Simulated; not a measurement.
# Timings for LiAlSe2: PBE, HSE06 and more

The system is a crystal of composition LiAlSe2. A run at the HSE06 level (4 atoms, 6×6×4 k mesh) needed 89 s, on 4 threads of an AMD EPYC 7B13 (Zen 3). Every run below took under five minutes.

Cell: 4 atoms, space group P3m1, edges of 3.924, 3.924 and 6.818 Å, angles of 90°, 90° and 120°, 22.73 Å³ per atom. Single points with forces, stress and bands on a path, run with an electronic-structure code. Settings: no spin polarisation. Hardware for each run: 4 threads of an AMD EPYC 7B13 (Zen 3).
- PBE (plane waves to 420 eV with PAW; 12×12×4 mesh): 4.0 s; gap 0.82 eV, pressure 2.2 GPa, largest force 0.236 eV/Å
- r²SCAN (plane waves to 500 eV with PAW; 12×12×4 mesh; also fields on a grid): 12 s; gap 1.37 eV, pressure 1.0 GPa, largest force 0.002 eV/Å
- HSE06 (plane waves to 420 eV with PAW; 6×6×4 mesh): 89 s; gap 1.74 eV, pressure 0.9 GPa, largest force 0.038 eV/Å

No ratio to PBE is drawn for r²SCAN or HSE06, since the runs differ in settings.

The HSE06 run was launched with `dft run input.yaml --threads 4 --pin off --max-ram 3686MiB --backend cpu --events-out ev --progress --plain --runs-dir out`.

Each time is the wall time of a single run on a host shared with other jobs, which makes it rough. The times of the program are those of a development build of December 2026. Gaps are read on the k mesh, which can miss the band edges. Results belong to these settings; their convergence is not shown here.
